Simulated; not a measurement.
C2H6BFSi at 11 levels of theory: results, times and hardware

C2H6BFSi (SMILES C=C[SiH2]BF) has 11 atoms, and is taken here as neutral and with spin multiplicity 1. A run at the CCSD(T)/def2-TZVPP level (250 basis functions) took 2.1 min, on 4 threads of an Arm Neoverse V1.

Neighbour distances include: Si–C 1.86 Å, B–Si 2.03 Å, B–F 1.32 Å, C–C 1.33 Å. Single points, run with an electronic-structure code. Each run used 4 threads of an Arm Neoverse V1.

Method        Basis                       Energy (hartree)  Correlation energy (hartree)  HOMO–LUMO gap (eV)  Dipole (D)  Wall time  Notes
LDA           def2-TZVPP (250 functions)  −491.25746        –                             3.84                –           1.2 s
BLYP-D4       def2-TZVPP (250 functions)  −494.05571        –                             4.10                –           2.2 s
B97M-V        def2-TZVPP (250 functions)  −494.00594        –                             4.55                –           9.0 s
r²SCAN-D4     def2-TZVPP (250 functions)  −493.96678        –                             4.60                0.51        4.3 s      also forces
CAM-B3LYP-D4  def2-TZVPP (250 functions)  −494.03028        –                             8.82                –           3.1 s
HSE06-D4      def2-TZVPP (250 functions)  −493.73546        –                             5.55                –           2.9 s
PBE0-D4       def2-TZVPP (250 functions)  −493.75339        –                             6.34                –           2.6 s
PBE-QIDH      def2-TZVPP (250 functions)  −493.63281        –                             –                   –           5.5 s      9 frozen orbitals
MP2           def2-QZVPP (478 functions)  −493.25969        −0.84918                      –                   –           20 s       9 frozen orbitals
RPA@PBE       def2-TZVPP (250 functions)  −493.66738        −1.33429                      –                   –           5.5 s      9 frozen orbitals
CCSD(T)       def2-TZVPP (250 functions)  −493.26219        −0.86968                      –                   –           2.1 min    9 frozen orbitals

At the same numerical settings on the same kind of machine, PBE-QIDH/def2-TZVPP took about 4.6 times as long as LDA/def2-TZVPP, RPA@PBE/def2-TZVPP about 4.6 times and CCSD(T)/def2-TZVPP about 110 times. No ratio to LDA/def2-TZVPP is drawn for r²SCAN-D4/def2-TZVPP or MP2/def2-QZVPP, since the runs differ in settings.

The CCSD(T)/def2-TZVPP run was launched with:
    dft run in.yaml --threads 4 --pin off --events-out ev --progress --plain --max-ram 10444MiB

Times are wall-clock times, each measured once on a host shared with other jobs, which makes it rough. The times of the program are those of a development build of December 2026. Unless noted, its times include a search for a lower state from other starts. Results belong to these settings; their convergence is not shown here.
